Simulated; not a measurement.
# CH4InO2 at 4 levels of theory: results, times and hardware

CH4InO2 has 8 atoms, and is taken here as neutral and with spin multiplicity 2. A run at the MP2/def2-SVP level (88 basis functions) finished in 2.8 s, on 1 thread of an Arm Neoverse V2.

Neighbour distances: In–O 2.01 Å, In–C 2.12 Å, O–H 0.97 Å, C–H 1.10 Å. Single points, computed with an electronic-structure code. Settings: def2-SVP (88 functions); unrestricted; core potential. Hardware for each run: 1 thread of an Arm Neoverse V2.
- PBE: 3.3 s; energy −380.67758 hartree
- HF: 2.4 s; energy −378.94224 hartree
- B3LYP: 5.1 s; energy −380.95646 hartree
- MP2 (7 frozen orbitals): 2.8 s; energy −379.52782 hartree, correlation energy −0.58558 hartree

No ratio to PBE is drawn for B3LYP or MP2, because of searches for a lower state.

The MP2 run was launched with `dft run molecule.yaml --threads 1 --pin off --max-ram 3480MiB --events-out events.jsonl --progress --plain --runs-dir runs`.

Each time is the wall time of a single run on a shared host, where other jobs can slow it. The times of the program are those of a development build of December 2026. Unless noted, its times include a search for a lower state from other starts. The results hold for the settings shown, and need not be converged.
